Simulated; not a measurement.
# The cost of calculations on SiPH2O2

SiPH2O2 (SMILES O=[Si](O)[PH]) has 6 atoms, and is taken here as neutral and with spin multiplicity 2. A run at the r²SCAN-D4/def2-SVP level (74 basis functions) needed 7.2 s, on 1 thread of an AMD EPYC (Zen 3). Every run below took under ten seconds.

Neighbour distances: Si–P 2.22 Å, Si–O 1.50 to 1.62 Å, P–H 1.40 Å, O–H 0.95 Å. Single points, run with an electronic-structure code. Settings: unrestricted. Each run used 1 thread of an AMD EPYC (Zen 3).

| Method | Basis | Energy (hartree) | Wall time | Notes |
| --- | --- | --- | --- | --- |
| r²SCAN-D4 | def2-SVP (74 functions) | −782.06956 | 7.2 s | no search from other starts |
| HF | STO-3G (30 functions) | −771.29118 | 2.1 s |  |

No cost ratio is given, since the runs differ in settings. ⟨S²⟩ of the unrestricted determinant reaches 1.18, against 0.75 for a pure spin state.

The r²SCAN-D4/def2-SVP run was launched with `dft run input.yaml --threads 1 --pin off --max-ram 2610MiB --events-out events.jsonl --progress --plain --runs-dir runs`.

Each time is the wall time of a single run on a shared host, where other jobs can slow it. The program was a development build of December 2026, and later builds may differ in speed. Unless noted, its times include a search for a lower state from other starts. Results belong to these settings; their convergence is not shown here.
